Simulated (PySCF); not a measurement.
# C4H12BNO at 2 levels of theory: results, times and hardware

C4H12BNO (SMILES COCBN(C)C) has 19 atoms, and is taken here as neutral and with spin multiplicity 1. An NMR calculation at the PBE0/pcSseg-1 level (179 basis functions) needed 22 s in PySCF, on 1 thread of an Arm Neoverse V2.

Neighbour distances include: C–O 1.39 to 1.40 Å, C–N 1.44 to 1.45 Å, B–N 1.39 Å, B–C 1.58 Å. TDDFT calculation with polarisability, computed with PySCF 2.14.0 (with in-house routines). Settings: def2-SVPD (239 functions); density fitting; continuum solvent, cyclohexane. ωB97X-D (6 singlets) took 48 s on 1 thread of an Arm Neoverse V2. Result: lowest singlet excitation 6.93 eV, HOMO–LUMO gap 10.98 eV.

The geometry is the same as above. NMR calculation, computed with PySCF 2.14.0 (with in-house routines). Settings: pcSseg-1 (179 functions); density fitting; continuum solvent, dichloromethane. PBE0 took 22 s on 1 thread of an Arm Neoverse V2. Result: mean C shielding 129.9 ppm, mean H shielding 27.98 ppm, HOMO–LUMO gap 7.74 eV.

Times are wall-clock times, each measured once on a host shared with other jobs, which makes it rough. Results belong to these settings; their convergence is not shown here.
